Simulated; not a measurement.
EuNiSi2: results and run times by method

The system is a crystal of composition EuNiSi2. A relaxation of cell and atoms at the r²SCAN level (8 atoms, 8×8×8 k mesh) took 4.1 min, on 8 threads of an Intel Xeon Platinum 8259CL (Cascade Lake).

Starting cell: 8 atoms, space group Cmcm, edges of 8.543, 8.543 and 4.028 Å, angles of 90°, 90° and 151.7°, 17.44 Å³ per atom. Relaxations of cell and atoms, computed with an electronic-structure code. Further output: populations. Settings: an 8×8×8 k mesh; spin-polarised.

Method  Basis        Relaxed volume (Å³/atom)  Gap (eV)  Net moment (μB)  Wall time  Hardware
PBE     PAW, 420 eV  17.31                     none      13.48            55 s       8 threads, Intel Xeon 6975P-C (Granite Rapids)
PBEsol  PAW, 420 eV  16.61                     none      13.42            67 s       8 threads, Intel Xeon 6975P-C (Granite Rapids)
r²SCAN  PAW, 500 eV  17.17                     none      13.59            4.1 min    8 threads, Intel Xeon Platinum 8259CL (Cascade Lake)

No ratio to PBE is drawn for r²SCAN, since the runs differ in hardware and settings.

The r²SCAN run was launched with:
    dft run input.yaml --threads 8 --pin off --max-ram 14336MiB --backend cpu --events-out ev --progress --plain --runs-dir out

Each time is the wall time of a single run on a host shared with other jobs, which makes it rough. The program was a development build of December 2026, and later builds may differ in speed. Some runs may not have reached the lowest state. The results hold for the settings shown, and need not be converged.
